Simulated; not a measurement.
# The cost of calculations on SnH4O3F

SnH4O3F has 9 atoms, and is taken here as neutral and with spin multiplicity 2. A geometry optimisation at the PBE0/def2-SVP level (102 basis functions) finished in 76 s, on 4 threads of an Arm Neoverse V2. Every run below took under five minutes.

Neighbour distances at the start: Sn–O 2.00 Å, F–H 0.93 Å, O–H 0.97 Å. No bond of normal length joins SnH3O3 and HF, which come within 2.86 Å. Geometry optimisation, computed with an electronic-structure code. Settings: def2-SVP (102 functions); unrestricted; core potential. PBE0 took 76 s on 4 threads of an Arm Neoverse V2. Result: energy −541.63571 hartree, dipole 5.67 D.

Neighbour distances at the start: Sn–O 1.96 Å, F–H 0.91 Å, O–H 0.94 to 0.95 Å. No bond of normal length joins SnH3O3 and HF, which come within 2.89 Å. Geometry optimisation, run with an electronic-structure code. Settings: def2-SVP (102 functions); unrestricted; core potential. HF took 1.7 min on 2 threads of an Arm Neoverse V1. Result: energy −539.46456 hartree, dipole 2.83 D.

The PBE0 run was launched with `dft run input.yaml --threads 4 --pin off --max-ram 5120MiB --backend cpu --events-out ev --progress --plain --runs-dir out`.

Times are wall-clock times, each measured once on a shared host, where other jobs can slow it. The times of the program are those of a development build of December 2026. Unless noted, its times include a search for a lower state from other starts. The results hold for the settings shown, and need not be converged.
